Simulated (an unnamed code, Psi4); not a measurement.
# CuH2O2: results and run times by method

CuH2O2 has 5 atoms, and is taken here as neutral and with spin multiplicity 2. A run at the CCSD(T)/def2-TZVPPD level (181 basis functions) finished in 7.3 min in the unnamed code, on 4 threads of an Arm Neoverse V2, building on an earlier run. Every run below took under ten minutes.

Neighbour distances: Cu–O 1.82 Å, O–H 0.97 Å. Single points, computed with the unnamed code. Settings: unrestricted; no search from other starts; started from an earlier run. Each one ran with 4 threads of an Arm Neoverse V2.

| Method | Basis | Energy (hartree) | Correlation energy (hartree) | Wall time | Notes |
| --- | --- | --- | --- | --- | --- |
| PBE-D4 | def2-TZVPD (146 functions) | −1791.84483 | – | 1.9 s |  |
| r²SCAN-D4 | def2-TZVPD (146 functions) | −1792.15198 | – | 5.0 s |  |
| PBE0-D4 | def2-TZVPD (146 functions) | −1791.82056 | – | 4.9 s |  |
| CCSD(T) | def2-TZVPPD (181 functions) | −1790.85449 | −0.92490 | 7.3 min | 11 frozen orbitals |

No ratio to PBE-D4/def2-TZVPD is drawn for r²SCAN-D4/def2-TZVPD, PBE0-D4/def2-TZVPD or CCSD(T)/def2-TZVPPD, because of different settings or a start from an earlier run.

Another geometry was used too. Neighbour distances: Cu–O 1.76 to 1.77 Å, O–H 0.96 Å. Single points, computed with Psi4 1.11. Settings: def2-TZVP (119 functions); unrestricted.

| Method | Energy (hartree) | Dipole (D) | Hardware | Notes |
| --- | --- | --- | --- | --- |
| PBE | −1791.85039 | 0.02 | 1 thread, AMD EPYC 9R45 (Zen 5) |  |
| TPSSh | −1792.24185 | 0.02 | 1 thread, Intel Xeon 6975P-C (Granite Rapids) | also forces |
| DSD-PBEP86 | −1791.40840 | – | 1 thread, Intel Xeon 6975P-C (Granite Rapids) | 7 frozen orbitals; density fitting for correlation |

No ratio to PBE is drawn for TPSSh or DSD-PBEP86, since the runs differ in hardware and settings.

The CCSD(T)/def2-TZVPPD run was launched with `dft run in.yaml --threads 4 --pin off --events-out ev --progress --plain --max-ram 3916MiB`.

Each time is the wall time of a single run on a host shared with other jobs, which makes it rough. The times of the unnamed code are those of a development build of December 2026. Results belong to these settings; their convergence is not shown here.
